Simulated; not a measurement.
# BrF3 at 2 levels of theory: results, times and hardware

The system is a crystal of composition BrF3. A relaxation of cell and atoms at the r²SCAN level (4 atoms, 12×12×12 k mesh) took 39 s, on 1 thread of a virtual AMD Turin (Zen 5). Every run below took under a minute.

Starting cell: 4 atoms, space group Pm-3m, edges of 4.167 Å, angles of 90°, 18.08 Å³ per atom. Relaxations of cell and atoms, run with an electronic-structure code. Settings: no spin polarisation.
- PBE (plane waves to 420 eV with PAW; 4×4×4 mesh): 5.9 s on 1 thread of an Arm Neoverse V2; relaxed volume 19.45 Å³/atom, no gap
- r²SCAN (plane waves to 500 eV with PAW; 12×12×12 mesh): 39 s on 1 thread of a virtual AMD Turin (Zen 5); relaxed volume 18.98 Å³/atom, no gap

No cost ratio is given, since the runs differ in hardware and settings.

The r²SCAN run was launched with `dft run input.yaml --threads 1 --pin off --max-ram 3072MiB --backend cpu --events-out ev --progress --plain --runs-dir out`.

Times are wall-clock times, each measured once on a shared host, where other jobs can slow it. The program was a development build of December 2026, and later builds may differ in speed. Results belong to these settings; their convergence is not shown here.
